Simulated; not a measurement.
# What HF and r²SCAN cost for CH3AlCa

CH3AlCa has 6 atoms, and is taken here as neutral and with spin multiplicity 1. A run at the r²SCAN-D4/def2-SVP level (71 basis functions) needed 1.2 s, on 2 threads of an Intel Xeon at 2.7 GHz. Every run below took under ten seconds.

Neighbour distances: Ca–Al 2.74 Å, Al–C 1.89 Å, Al–H 1.76 Å, C–H 1.11 Å. Single points, run with an electronic-structure code. Each run used 2 threads of an Intel Xeon at 2.7 GHz.

| Method | Basis | Energy (hartree) | Wall time | Notes |
| --- | --- | --- | --- | --- |
| r²SCAN-D4 | def2-SVP (71 functions) | −959.49115 | 1.2 s | no search from other starts |
| HF | STO-3G (30 functions) | −947.93580 | 0.22 s |  |

No cost ratio is given, since the runs differ in settings.

The r²SCAN-D4/def2-SVP run was launched with `dft run input.yaml --threads 2 --pin off --max-ram 4350MiB --events-out events.jsonl --progress --plain --runs-dir runs`.

Each time is the wall time of a single run on a host shared with other jobs, which makes it rough. The program was a development build of December 2026, and later builds may differ in speed. Unless noted, its times include a search for a lower state from other starts. Results belong to these settings; their convergence is not shown here.
